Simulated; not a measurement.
# The cost of calculations on C8H7Cl3O2RuSi

C8H7Cl3O2RuSi has 22 atoms, and is taken here as neutral and with spin multiplicity 1. A run at the RPA@PBE/def2-SVP level (278 basis functions) took 29 s, on 4 threads of an Arm Neoverse V2, building on an earlier run.

Neighbour distances include: Ru–Si 2.33 Å, Ru–C 1.87 to 2.28 Å, Si–Cl 2.08 to 2.09 Å, C–O 1.14 to 1.15 Å. Single points, run with an electronic-structure code. Settings: def2-SVP (278 functions); no search from other starts; core potential; started from an earlier run. Hardware for each run: 4 threads of an Arm Neoverse V2.
- PBE-D4 (also forces): 12 s; energy −2222.76562 hartree, HOMO–LUMO gap 3.98 eV, dipole 6.28 D
- r²SCAN-D4: 23 s; energy −2223.65052 hartree, HOMO–LUMO gap 4.33 eV
- PBE0-D4: 14 s; energy −2222.86895 hartree, HOMO–LUMO gap 5.98 eV
- MP2 (30 frozen orbitals): 20 s; energy −2220.06986 hartree, correlation energy −2.44813 hartree
- RPA@PBE (30 frozen orbitals): 29 s; energy −2221.04515 hartree, correlation energy −3.57493 hartree

No ratio to PBE-D4 is drawn for the higher levels, since the runs differ in settings.

The RPA@PBE run was launched with `dft run in.yaml --threads 4 --pin off --events-out ev --progress --plain --max-ram 6963MiB`.

Each time is the wall time of a single run on a shared host, where other jobs can slow it. The program was a development build of December 2026, and later builds may differ in speed. The results hold for the settings shown, and need not be converged.
